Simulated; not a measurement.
# What r²SCAN and CCSD(T) cost for C5H5BFN

C5H5BFN (SMILES Bc1cccc(F)n1) has 13 atoms, and is taken here as neutral and with spin multiplicity 1. A run at the CCSD(T)/def2-SVP level (137 basis functions) took 16 s, on 2 threads of an Intel Xeon 6975P-C (Granite Rapids). Every run below took under a minute.

Neighbour distances include: C–F 1.34 Å, C–N 1.30 to 1.36 Å, C–C 1.39 to 1.41 Å, B–C 1.56 Å. Single points, computed with an electronic-structure code. Hardware for each run: 2 threads of an Intel Xeon 6975P-C (Granite Rapids).

| Method | Basis | Energy (hartree) | Correlation energy (hartree) | Wall time | Notes |
| --- | --- | --- | --- | --- | --- |
| MP2 | def2-TZVPP (318 functions) | −372.25789 | −1.31315 | 9.3 s | 8 frozen orbitals |
| CCSD(T) | def2-SVP (137 functions) | −371.66461 | −1.14505 | 16 s | 8 frozen orbitals |

No ratio is drawn from the two times, since the runs differ in settings.

Another geometry was used too. Neighbour distances include: C–F 1.34 Å, C–N 1.30 to 1.34 Å, C–C 1.38 to 1.40 Å, B–C 1.56 Å. Single point, run with an electronic-structure code. Settings: def2-SVP (137 functions); no search from other starts. r²SCAN-D4 took 1.7 s on 2 threads of an Intel Xeon 6975P-C (Granite Rapids). Result: energy −372.47621 hartree, HOMO–LUMO gap 3.38 eV.

The CCSD(T)/def2-SVP run was launched with `dft run input.yaml --threads 2 --pin off --max-ram 5220MiB --events-out events.jsonl --progress --plain --runs-dir runs`.

Times are wall-clock times, each measured once on a shared host, where other jobs can slow it. The program was a development build of December 2026, and later builds may differ in speed. Unless noted, its times include a search for a lower state from other starts. Results belong to these settings; their convergence is not shown here.
